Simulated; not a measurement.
# The cost of calculations on C3H3BCl2O2

C3H3BCl2O2 (SMILES Cl[B-]1(Cl)OC=CC=[O+]1) has 11 atoms, and is taken here as neutral and with spin multiplicity 1. A run at the CCSD(T)/def2-SVP level (135 basis functions) finished in 30 s, on 4 threads of an Arm Neoverse V1.

Neighbour distances include: B–Cl 1.81 to 1.82 Å, C–O 1.27 Å, B–O 1.50 Å, C–C 1.38 Å. Single points, run with an electronic-structure code. Each run used 4 threads of an Arm Neoverse V1.

| Method | Basis | Energy (hartree) | Correlation energy (hartree) | HOMO–LUMO gap (eV) | Dipole (D) | Wall time | Notes |
| --- | --- | --- | --- | --- | --- | --- | --- |
| LDA | def2-TZVPP (312 functions) | −1206.73733 | – | 2.58 | – | 3.0 s |  |
| BLYP-D4 | def2-TZVPP (312 functions) | −1212.03663 | – | 2.64 | – | 5.0 s |  |
| B97M-V | def2-TZVPP (312 functions) | −1211.83207 | – | 3.27 | – | 22 s |  |
| r²SCAN-D4 | def2-TZVPP (312 functions) | −1211.88572 | – | 3.09 | 6.51 | 11 s | also forces |
| BHLYP-D4 | def2-TZVPP (312 functions) | −1211.95027 | – | 7.05 | – | 9.0 s |  |
| HSE06-D4 | def2-TZVPP (312 functions) | −1211.44023 | – | 4.07 | – | 9.0 s |  |
| PBE0-D4 | def2-TZVPP (312 functions) | −1211.47068 | – | 4.86 | – | 8.5 s |  |
| B2PLYP | def2-TZVPP (312 functions) | −1211.61329 | – | – | – | 15 s | 16 frozen orbitals |
| MP2 | def2-TZVPP (312 functions) | −1210.42732 | −1.39992 | – | – | 9.5 s | 16 frozen orbitals |
| RPA@PBE | def2-TZVPP (312 functions) | −1211.14051 | −2.21033 | – | – | 14 s | 16 frozen orbitals |
| CCSD(T) | def2-SVP (135 functions) | −1209.55562 | −1.17568 | – | – | 30 s | 16 frozen orbitals |

At the same numerical settings on the same kind of machine, B2PLYP/def2-TZVPP took about 4.9 times as long as LDA/def2-TZVPP, MP2/def2-TZVPP about 3.2 times and RPA@PBE/def2-TZVPP about 4.5 times. No ratio to LDA/def2-TZVPP is drawn for r²SCAN-D4/def2-TZVPP or CCSD(T)/def2-SVP, since the runs differ in settings.

The CCSD(T)/def2-SVP run was launched with `dft run in.yaml --threads 4 --pin off --events-out ev --progress --plain --max-ram 11315MiB`.

Each time is the wall time of a single run on a host shared with other jobs, which makes it rough. The times of the program are those of a development build of December 2026. Unless noted, its times include a search for a lower state from other starts. The results hold for the settings shown, and need not be converged.
